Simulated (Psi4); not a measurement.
The cost of calculations on SiHOBr

SiHOBr has 4 atoms, and is taken here with a charge of +1 and with spin multiplicity 2. A run at the CCSD/aug-cc-pVDZ level (95 basis functions) finished in 83 s in Psi4, on 1 thread of an Intel Xeon 6975P-C (Granite Rapids).

Neighbour distances: Si–Br 2.29 Å, Si–O 1.64 Å, O–H 0.96 Å. Single points, run with Psi4 1.11. Settings: unrestricted.

Method      Basis                       Energy (hartree)  Correlation energy (hartree)  Wall time  Hardware                                             Notes
HF          aug-cc-pVDZ (95 functions)  −2936.51368       –                             28 s       1 thread, Intel Xeon Platinum 8259CL (Cascade Lake)
B3LYP       6-31G* (71 functions)       −2938.89830       –                             12 s       1 thread, Intel Xeon 6975P-C (Granite Rapids)        Cartesian functions; also forces
HSE06       aug-cc-pVDZ (95 functions)  −2938.66761       –                             42 s       1 thread, Intel Xeon 6975P-C (Granite Rapids)
DSD-PBEP86  aug-cc-pVDZ (95 functions)  −2937.83490       –                             39 s       1 thread, Intel Xeon Platinum 8375C (Ice Lake)       15 frozen orbitals; density fitting for correlation
MP2         aug-cc-pVDZ (95 functions)  −2936.91215       −0.39847                      54 s       1 thread, Intel Xeon Platinum 8259CL (Cascade Lake)  15 frozen orbitals
MP3         aug-cc-pVDZ (95 functions)  −2936.92482       −0.41114                      40 s       1 thread, Intel Xeon Platinum 8375C (Ice Lake)       15 frozen orbitals
CCSD        aug-cc-pVDZ (95 functions)  −2936.93249       −0.41881                      83 s       1 thread, Intel Xeon 6975P-C (Granite Rapids)        15 frozen orbitals

No ratio to HF/aug-cc-pVDZ is drawn for the higher levels, since the runs differ in hardware or settings. MP2/aug-cc-pVDZ gives 95 % of the correlation energy of CCSD/aug-cc-pVDZ.

The CCSD/aug-cc-pVDZ run was launched with:
    python run.py

Times are wall-clock times, each measured once on a host shared with other jobs, which makes it rough. Results belong to these settings; their convergence is not shown here.
